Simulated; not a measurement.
# CH3BLi2: results and run times by method

CH3BLi2 has 7 atoms, and is taken here as neutral and with spin multiplicity 1. A run at the r²SCAN-D4/def2-SVP level (61 basis functions) took 1.1 s, on 2 threads of an Arm Neoverse V2.

Neighbour distances include: B–C 1.44 Å, Li–C 2.43 Å, Li–B 2.09 Å, Li–Li 2.39 Å. Single points, run with an electronic-structure code. Hardware for each run: 2 threads of an Arm Neoverse V2.

| Method | Basis | Energy (hartree) | Wall time | Notes |
| --- | --- | --- | --- | --- |
| r²SCAN-D4 | def2-SVP (61 functions) | −79.60871 | 1.1 s | no search from other starts |
| HF | STO-3G (23 functions) | −78.08053 | 0.08 s |  |

No ratio is drawn from the two times, since the runs differ in settings.

The r²SCAN-D4/def2-SVP run was launched with `dft run input.yaml --threads 2 --pin off --max-ram 4350MiB --events-out events.jsonl --progress --plain --runs-dir runs`.

Each time is the wall time of a single run on a host shared with other jobs, which makes it rough. The program was a development build of December 2026, and later builds may differ in speed. Unless noted, its times include a search for a lower state from other starts. The results hold for the settings shown, and need not be converged.
